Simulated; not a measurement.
The cost of calculations on C2H11NSi3

C2H11NSi3 (SMILES CN1C[SiH2][SiH2][SiH2]1) has 17 atoms, and is taken here as neutral and with spin multiplicity 1. A run at the r²SCAN-D4/def2-SVP level (151 basis functions) finished in 2.4 s, on 4 threads of an Arm Neoverse V1. Every run below took under ten seconds.

Neighbour distances include: Si–Si 2.31 Å, Si–N 1.73 Å, Si–C 1.92 Å, C–N 1.44 to 1.45 Å. Single points, computed with an electronic-structure code. Hardware for each run: 4 threads of an Arm Neoverse V1.

Method     Basis                     Energy (hartree)  Wall time  Notes
r²SCAN-D4  def2-SVP (151 functions)  −1005.52385       2.4 s      no search from other starts
HF         STO-3G (53 functions)     −991.82552        0.20 s

No cost ratio is given, since the runs differ in settings.

The r²SCAN-D4/def2-SVP run was launched with:
    dft run input.yaml --threads 4 --pin off --max-ram 7830MiB --events-out events.jsonl --progress --plain --runs-dir runs

Each time is the wall time of a single run on a host shared with other jobs, which makes it rough. The program was a development build of December 2026, and later builds may differ in speed. Unless noted, its times include a search for a lower state from other starts. The results hold for the settings shown, and need not be converged.
